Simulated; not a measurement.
# The cost of calculations on Ba3N2

The system is a crystal of composition Ba3N2. A run at the r²SCAN level (5 atoms, 12×12×12 k mesh) took 92 s, on 1 thread of an Arm Neoverse V2. Every run below took under five minutes.

Cell: 5 atoms, space group R-3m, edges of 11.402 Å, angles of 20.2°, 31.02 Å³ per atom. Single points with forces and stress, computed with an electronic-structure code. Settings: a 12×12×12 k mesh; no spin polarisation. Each one ran with 1 thread of an Arm Neoverse V2.
- PBE (plane waves to 420 eV with PAW; also bands on a path, DOS, Bader charges, populations and fields on a grid): 2.3 min; no gap, pressure 0.0 GPa, largest force 0.002 eV/Å
- r²SCAN (plane waves to 500 eV with PAW): 92 s; no gap, pressure −0.5 GPa, largest force 0.094 eV/Å

No cost ratio is given, since the runs differ in settings.

The r²SCAN run was launched with `dft run input.yaml --threads 1 --pin off --max-ram 2560MiB --backend cpu --events-out ev --progress --plain --runs-dir out`.

Times are wall-clock times, each measured once on a shared host, where other jobs can slow it. The program was a development build of December 2026, and later builds may differ in speed. Results belong to these settings; their convergence is not shown here.
